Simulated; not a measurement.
C5H3Cl2N at 2 levels of theory: results, times and hardware

C5H3Cl2N (SMILES C#CC(N=C)=C(Cl)Cl) has 11 atoms, and is taken here as neutral and with spin multiplicity 1. A run at the r²SCAN-D4/def2-SVP level (135 basis functions) took 1.6 s, on 4 threads of an Arm Neoverse V2.

Neighbour distances: C–Cl 1.70 to 1.71 Å, C–N 1.26 to 1.38 Å, C–C 1.20 to 1.42 Å, C–H 1.05 to 1.09 Å. Single points, computed with an electronic-structure code. Each one ran with 4 threads of an Arm Neoverse V2.

Method     Basis                     Energy (hartree)  Wall time  Notes
r²SCAN-D4  def2-SVP (135 functions)  −1166.68956       1.6 s      no search from other starts
HF         STO-3G (51 functions)     −1151.47596       0.16 s

No cost ratio is given, since the runs differ in settings.

The r²SCAN-D4/def2-SVP run was launched with:
    dft run input.yaml --threads 4 --pin off --max-ram 7830MiB --events-out events.jsonl --progress --plain --runs-dir runs

Times are wall-clock times, each measured once on a host shared with other jobs, which makes it rough. The times of the program are those of a development build of December 2026. Unless noted, its times include a search for a lower state from other starts. The results hold for the settings shown, and need not be converged.
